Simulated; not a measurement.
Li12F12 at 2 levels of theory: results, times and hardware

Li12F12 has 24 atoms, and is taken here as neutral and with spin multiplicity 3, which need not be its ground state. A run at the PBE0-D4/def2-SVP level (276 basis functions) needed 3.0 min, on 4 threads of an Arm Neoverse V1.

Neighbour distances: Li–F 1.78 to 1.91 Å, Li–Li 2.54 to 3.00 Å. Single points, computed with an electronic-structure code. Settings: def2-SVP (276 functions); unrestricted; no search from other starts. Hardware for each run: 4 threads of an Arm Neoverse V1.

Method   Energy (hartree)  Wall time  Notes
PBE-D4   −1287.49155       43 s       started from an earlier run
PBE0-D4  −1287.48813       3.0 min

No cost ratio is given, since the runs differ in settings.

The PBE0-D4 run was launched with:
    dft run in.yaml --threads 4 --pin off --events-out ev --progress --plain --max-ram 6963MiB

Each time is the wall time of a single run on a shared host, where other jobs can slow it. The program was a development build of December 2026, and later builds may differ in speed. The results hold for the settings shown, and need not be converged.
